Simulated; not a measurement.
The cost of calculations on Au3

Au3 has 3 atoms, and is taken here with a charge of +1 and with spin multiplicity 5, which need not be its ground state. A run at the CCSD(T)/def2-TZVP level (120 basis functions) took 68 s, on 4 threads of an Arm Neoverse V1, building on an earlier run. Every run below took under five minutes.

Neighbour distances: Au–Au 2.67 Å. Single points, run with an electronic-structure code. Settings: def2-TZVP (120 functions); unrestricted; no search from other starts; core potential; started from an earlier run. Each run used 4 threads of an Arm Neoverse V1.

Method     Energy (hartree)  Correlation energy (hartree)  Wall time  Notes
PBE-D4     −406.92712        –                             2.7 s
r²SCAN-D4  −406.97209        –                             5.5 s
HF         −404.01061        –                             1.9 s
B3LYP-D4   −406.94858        –                             3.7 s
HSE06-D4   −406.77781        –                             3.7 s
ωB97M-V    −406.51343        –                             37 s
PBE-QIDH   −406.19352        –                             7.0 s      no frozen orbitals
RPA@PBE    −405.52400        −1.58959                      4.8 s      no frozen orbitals
CCSD(T)    −405.16298        −1.15237                      68 s       no frozen orbitals

No ratio to PBE-D4 is drawn for the higher levels, because of different settings or a start from an earlier run.

The CCSD(T) run was launched with:
    dft run in.yaml --threads 4 --pin off --events-out ev --progress --plain --max-ram 3916MiB

Each time is the wall time of a single run on a host shared with other jobs, which makes it rough. The program was a development build of December 2026, and later builds may differ in speed. The results hold for the settings shown, and need not be converged.
